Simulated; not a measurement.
Timings for Al10P10H30: PBE, PBE0 and more

Al10P10H30 has 50 atoms, and is taken here with a charge of −1 and with spin multiplicity 2. A run at the PBE0-D4/def2-SVP level (510 basis functions) needed 13 s, on one NVIDIA H100 GPU and 2 threads of an AMD EPYC 7R13 (Zen 3).

Neighbour distances: Al–P 2.37 to 2.48 Å, P–H 1.42 Å, Al–H 1.59 to 1.60 Å. Single points, computed with an electronic-structure code. Settings: def2-SVP (510 functions); unrestricted; no search from other starts; density fitting. Each one ran with one NVIDIA H100 GPU and 2 threads of an AMD EPYC 7R13 (Zen 3).

Method     Energy (hartree)  Wall time  Notes
PBE-D4     −5851.61163       7.0 s      started from an earlier run
revPBE-D4  −5853.54474       7.0 s      started from an earlier run
PBE0-D4    −5852.20416       13 s

No ratio to PBE-D4 is drawn for PBE0-D4, since the runs differ in settings. The highest filled level lies above zero in at least one run, where the extra charge is then held only by the finite basis.

The PBE0-D4 run was launched with:
    dft run in.yaml --threads 2 --pin off --events-out ev --progress --plain --max-ram 22528MiB --backend cuda --devices 0, --max-vram 18GiB

Times are wall-clock times, each measured once on a host shared with other jobs, which makes it rough. Other jobs may have used the GPU too. The program was a development build of December 2026, and later builds may differ in speed. Results belong to these settings; their convergence is not shown here.
